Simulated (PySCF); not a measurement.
# How long does PBE0 take for C3H12O2Si2?

C3H12O2Si2 (SMILES CO[SiH](C)[SiH](C)O) has 19 atoms, and is taken here as neutral and with spin multiplicity 1. An NMR calculation at the PBE0/pcSseg-1 level (193 basis functions) finished in 28 s in PySCF, on 1 thread of an Arm Neoverse V1. Every run below took under a minute.

Neighbour distances include: Si–Si 2.30 Å, Si–O 1.63 to 1.64 Å, Si–C 1.91 to 1.92 Å, C–O 1.39 Å. NMR calculations, run with PySCF 2.14.0 (with in-house routines). Settings: pcSseg-1 (193 functions); density fitting. Hardware for each run: 1 thread of an Arm Neoverse V1.

| Method | Mean C shielding (ppm) | Mean H shielding (ppm) | HOMO–LUMO gap (eV) | Wall time | Notes |
| --- | --- | --- | --- | --- | --- |
| LDA | 166.3 | 29.03 | 5.01 | 14 s | continuum solvent, acetonitrile |
| PBE0 | 169.9 | 29.79 | 7.27 | 28 s |  |

No cost ratio is given, since the runs differ in settings.

Each time is the wall time of a single run on a host shared with other jobs, which makes it rough. Results belong to these settings; their convergence is not shown here.
